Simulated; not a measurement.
# What PBE and r²SCAN cost for LiAgCd2

The system is a crystal of composition LiAgCd2. A relaxation of cell and atoms at the r²SCAN level (4 atoms, 12×12×12 k mesh) finished in 74 s, on 1 thread of an Arm Neoverse V2. Every run below took under five minutes.

Starting cell: 4 atoms, space group Fm-3m, edges of 4.688 Å, angles of 60°, 18.21 Å³ per atom. Relaxations of cell and atoms, computed with an electronic-structure code. Settings: a 12×12×12 k mesh; no spin polarisation.

| Method | Basis | Relaxed volume (Å³/atom) | Gap (eV) | Wall time | Hardware |
| --- | --- | --- | --- | --- | --- |
| PBE | PAW, 420 eV | 18.83 | none | 56 s | 1 thread, Arm Neoverse V1 |
| r²SCAN | PAW, 500 eV | 18.16 | none | 74 s | 1 thread, Arm Neoverse V2 |

No ratio is drawn from the two times, since the runs differ in hardware and settings.

The r²SCAN run was launched with `dft run input.yaml --threads 1 --pin off --max-ram 2560MiB --backend cpu --events-out ev --progress --plain --runs-dir out`.

Each time is the wall time of a single run on a shared host, where other jobs can slow it. The times of the program are those of a development build of December 2026. Results belong to these settings; their convergence is not shown here.
